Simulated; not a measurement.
# C2H8OSn: results and run times by method

C2H8OSn (SMILES OC[CH2][SnH3]) has 12 atoms, and is taken here as neutral and with spin multiplicity 1. A run at the CCSD(T)/def2-TZVPP level (255 basis functions) took 2.9 min, on 4 threads of an Arm Neoverse V2. Every run below took under five minutes.

Neighbour distances include: Sn–C 2.15 Å, C–O 1.42 Å, C–C 1.51 Å, Sn–H 1.71 Å. Single points, computed with an electronic-structure code. Settings: core potential. Hardware for each run: 4 threads of an Arm Neoverse V2.

| Method | Basis | Energy (hartree) | Correlation energy (hartree) | HOMO–LUMO gap (eV) | Dipole (D) | Wall time | Notes |
| --- | --- | --- | --- | --- | --- | --- | --- |
| PBE-D4 | def2-TZVPP (255 functions) | −370.37982 | – | 5.78 | 1.19 | 2.1 s | also forces |
| r²SCAN-D4 | def2-TZVPP (255 functions) | −370.56872 | – | 6.61 | 1.20 | 3.6 s | also forces |
| B3LYP-D4 | def2-TZVPP (255 functions) | −370.67179 | – | 7.71 | 1.22 | 3.6 s | also forces |
| PBE0-D4 | def2-TZVPP (255 functions) | −370.40735 | – | 8.21 | – | 2.3 s |  |
| ωB97X-V | def2-TZVPP (255 functions) | −370.51276 | – | 12.45 | – | 6.5 s |  |
| B2PLYP | def2-TZVPP (255 functions) | −370.23589 | – | – | – | 4.3 s | 7 frozen orbitals |
| MP2 | def2-QZVPP (493 functions) | −369.82994 | −1.18870 | – | – | 17 s | 7 frozen orbitals |
| CCSD(T) | def2-TZVPP (255 functions) | −369.63265 | −1.00074 | – | – | 2.9 min | 7 frozen orbitals |

At the same numerical settings on the same kind of machine, r²SCAN-D4/def2-TZVPP took about 1.7 times as long as PBE-D4/def2-TZVPP, and B3LYP-D4/def2-TZVPP about 1.7 times. No ratio to PBE-D4/def2-TZVPP is drawn for the other higher levels, since the runs differ in settings.

The CCSD(T)/def2-TZVPP run was launched with `dft run in.yaml --threads 4 --pin off --events-out ev --progress --plain --max-ram 10444MiB`.

Times are wall-clock times, each measured once on a shared host, where other jobs can slow it. The times of the program are those of a development build of December 2026. Unless noted, its times include a search for a lower state from other starts. Results belong to these settings; their convergence is not shown here.
